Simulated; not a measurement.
# Timings for C2H2F: HF and r²SCAN

C2H2F has 5 atoms, and is taken here with a charge of +1 and with spin multiplicity 1. A run at the r²SCAN-D4/def2-SVP level (52 basis functions) needed 2.1 s, on 2 threads of an Intel Xeon at 2.5 GHz (Skylake/Cascade Lake).

Neighbour distances: C–F 1.46 Å, C–C 1.24 Å, F–H 0.97 Å, C–H 1.15 Å. Single points, run with an electronic-structure code. Each one ran with 2 threads of an Intel Xeon at 2.5 GHz (Skylake/Cascade Lake).

| Method | Basis | Energy (hartree) | Wall time | Notes |
| --- | --- | --- | --- | --- |
| r²SCAN-D4 | def2-SVP (52 functions) | −176.39272 | 2.1 s | no search from other starts |
| HF | STO-3G (17 functions) | −173.45903 | 0.52 s |  |

No ratio is drawn from the two times, since the runs differ in settings.

The r²SCAN-D4/def2-SVP run was launched with `dft run input.yaml --threads 2 --pin off --max-ram 4350MiB --events-out events.jsonl --progress --plain --runs-dir runs`.

Times are wall-clock times, each measured once on a host shared with other jobs, which makes it rough. The program was a development build of December 2026, and later builds may differ in speed. Unless noted, its times include a search for a lower state from other starts. The results hold for the settings shown, and need not be converged.
